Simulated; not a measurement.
# The cost of calculations on CH3F2GeSi

CH3F2GeSi (SMILES C[Si](F)=[Ge+][F]) has 8 atoms, and is taken here with a charge of +1 and with spin multiplicity 1. A run at the r²SCAN-D4/def2-SVP level (107 basis functions) needed 0.89 s, on 2 threads of an Intel Xeon 6975P-C (Granite Rapids). Every run below took under ten seconds.

Neighbour distances include: Ge–Si 2.71 Å, Ge–F 1.74 Å, Si–F 1.60 Å, Si–C 1.90 Å. Single points, run with an electronic-structure code. Each one ran with 2 threads of an Intel Xeon 6975P-C (Granite Rapids).

| Method | Basis | Energy (hartree) | HOMO–LUMO gap (eV) | Wall time | Notes |
| --- | --- | --- | --- | --- | --- |
| r²SCAN-D4 | def2-SVP (107 functions) | −2605.18970 | 2.33 | 0.89 s | no search from other starts |
| HF | STO-3G (45 functions) | −2572.41300 | – | 0.16 s |  |

No cost ratio is given, since the runs differ in settings.

The r²SCAN-D4/def2-SVP run was launched with `dft run input.yaml --threads 2 --pin off --max-ram 4350MiB --events-out events.jsonl --progress --plain --runs-dir runs`.

Each time is the wall time of a single run on a host shared with other jobs, which makes it rough. The program was a development build of December 2026, and later builds may differ in speed. Unless noted, its times include a search for a lower state from other starts. The results hold for the settings shown, and need not be converged.
